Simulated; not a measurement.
What PBE and r²SCAN cost for MoBi

The system is a crystal of composition MoBi. A run at the r²SCAN level (2 atoms, 10×10×10 k mesh) finished in 6.8 s, on 2 threads of an Arm Neoverse V2. Every run below took under ten seconds.

Cell: 2 atoms, space group F-43m, edges of 4.458 Å, angles of 60°, 31.32 Å³ per atom. Single points with forces and stress, run with an electronic-structure code. Settings: no spin polarisation. Each run used 2 threads of an Arm Neoverse V2.

Method  Basis        k mesh    Gap (eV)  Pressure (GPa)  Wall time
PBE     PAW, 420 eV  6×6×6     none      0.2             1.0 s
r²SCAN  PAW, 500 eV  10×10×10  none      −1.1            6.8 s

No cost ratio is given, since the runs differ in settings.

The r²SCAN run was launched with:
    dft run input.yaml --threads 2 --pin off --max-ram 2662MiB --backend cpu --events-out ev --progress --plain --runs-dir out

Times are wall-clock times, each measured once on a host shared with other jobs, which makes it rough. The times of the program are those of a development build of December 2026. Results belong to these settings; their convergence is not shown here.
